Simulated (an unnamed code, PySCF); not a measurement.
# C2H10B2NP: results and run times by method

C2H10B2NP (SMILES CBNCBP) has 16 atoms, and is taken here as neutral and with spin multiplicity 1. An NMR calculation at the PBE0/pcSseg-1 level (159 basis functions) finished in PySCF, on 1 thread of an Arm Neoverse V1.

Neighbour distances include: B–P 1.86 Å, C–N 1.45 Å, B–N 1.38 Å, B–C 1.58 to 1.59 Å. Single points, run with the unnamed code. Hardware for each run: 4 threads of an Arm Neoverse V1.

| Method | Basis | Energy (hartree) | Wall time | Notes |
| --- | --- | --- | --- | --- |
| r²SCAN-D4 | def2-SVP (138 functions) | −527.67186 | 1.7 s | no search from other starts |
| HF | STO-3G (44 functions) | −520.09187 | 0.16 s |  |

No cost ratio is given, since the runs differ in settings.

Neighbour distances include: B–P 1.86 Å, C–N 1.45 Å, B–N 1.38 Å, B–C 1.58 to 1.59 Å. NMR calculation with field gradients, run with PySCF 2.14.0 (with in-house routines). Settings: pcSseg-1 (159 functions); density fitting; PBE0. Result: mean C shielding 154.7 ppm, mean H shielding 28.41 ppm, HOMO–LUMO gap 5.95 eV.

The r²SCAN-D4/def2-SVP run was launched with `dft run input.yaml --threads 4 --pin off --max-ram 7830MiB --events-out events.jsonl --progress --plain --runs-dir runs`.

Times are wall-clock times, each measured once on a shared host, where other jobs can slow it. The times of the unnamed code are those of a development build of December 2026. Unless noted, its times include a search for a lower state from other starts. Results belong to these settings; their convergence is not shown here.
